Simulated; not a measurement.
# How long does CCSD(T) take for C2H4F2O2?

C2H4F2O2 (SMILES OC(O)(F)CF) has 10 atoms, and is taken here as neutral and with spin multiplicity 1. A run at the CCSD(T)/def2-TZVPP level (242 basis functions) finished in 60 s, on 4 threads of an AMD EPYC 9R45 (Zen 5). Every run below took under five minutes.

Neighbour distances include: C–F 1.38 to 1.39 Å, C–O 1.36 to 1.37 Å, C–C 1.52 Å, O–H 0.96 Å. Single points, run with an electronic-structure code. Each run used 4 threads of an AMD EPYC 9R45 (Zen 5).

| Method | Basis | Energy (hartree) | Correlation energy (hartree) | HOMO–LUMO gap (eV) | Dipole (D) | Wall time | Notes |
| --- | --- | --- | --- | --- | --- | --- | --- |
| PBE-D4 | def2-TZVPP (242 functions) | −428.51281 | – | 7.76 | 0.96 | 0.80 s | also forces |
| r²SCAN-D4 | def2-TZVPP (242 functions) | −428.75475 | – | 8.82 | 1.00 | 1.4 s | also forces |
| B3LYP-D4 | def2-TZVPP (242 functions) | −428.96144 | – | 9.82 | 1.02 | 1.5 s | also forces |
| PBE0-D4 | def2-TZVPP (242 functions) | −428.51742 | – | 10.49 | – | 0.95 s |  |
| ωB97X-V | def2-TZVPP (242 functions) | −428.81455 | – | 14.94 | – | 2.2 s |  |
| B2PLYP | def2-TZVPP (242 functions) | −428.68073 | – | – | – | 1.7 s | 6 frozen orbitals |
| MP2 | def2-QZVPP (462 functions) | −428.29884 | −1.41364 | – | – | 7.0 s | 6 frozen orbitals |
| CCSD(T) | def2-TZVPP (242 functions) | −428.23341 | −1.36706 | – | – | 60 s | 6 frozen orbitals |

On like hardware and at like settings, B2PLYP/def2-TZVPP took about 0.77 times as long as ωB97X-V/def2-TZVPP, and CCSD(T)/def2-TZVPP about 27 times. A ratio under one can come from fewer iterations or a quieter host. No ratio to ωB97X-V/def2-TZVPP is drawn for MP2/def2-QZVPP, since the runs differ in settings.

The CCSD(T)/def2-TZVPP run was launched with `dft run in.yaml --threads 4 --pin off --events-out ev --progress --plain --max-ram 10444MiB`.

Times are wall-clock times, each measured once on a shared host, where other jobs can slow it. The program was a development build of December 2026, and later builds may differ in speed. Unless noted, its times include a search for a lower state from other starts. Results belong to these settings; their convergence is not shown here.
